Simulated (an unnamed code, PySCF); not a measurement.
# C4H8Se2 at 3 levels of theory: results, times and hardware

C4H8Se2 (SMILES C=C(C)[Se][Se]C) has 14 atoms, and is taken here as neutral and with spin multiplicity 1.

Neighbour distances: Se–Se 2.29 Å, C–Se 1.95 to 1.97 Å, C–C 1.32 to 1.49 Å, C–H 1.08 to 1.09 Å. Single points, computed with the unnamed code. Hardware for each run: 4 threads of an Arm Neoverse V1.

| Method | Basis | Energy (hartree) | Wall time | Notes |
| --- | --- | --- | --- | --- |
| r²SCAN-D4 | def2-SVP (160 functions) | −4959.52991 | 2.4 s | no search from other starts |
| HF | STO-3G (64 functions) | −4901.38227 | 0.36 s |  |

No ratio is drawn from the two times, since the runs differ in settings.

Neighbour distances: Se–Se 2.29 Å, C–Se 1.95 to 1.97 Å, C–C 1.32 to 1.49 Å, C–H 1.08 to 1.09 Å. NMR calculation, run with PySCF 2.14.0 (with in-house routines). Settings: pcSseg-1 (190 functions); density fitting; continuum solvent, tetrahydrofuran; PBE0. Result: mean C shielding 103.7 ppm, mean H shielding 28.47 ppm, HOMO–LUMO gap 5.51 eV.

The r²SCAN-D4/def2-SVP run was launched with `dft run input.yaml --threads 4 --pin off --max-ram 7830MiB --events-out events.jsonl --progress --plain --runs-dir runs`.

Each time is the wall time of a single run on a shared host, where other jobs can slow it. The unnamed code was a development build of December 2026, and later builds may differ in speed. Unless noted, its times include a search for a lower state from other starts. Results belong to these settings; their convergence is not shown here.
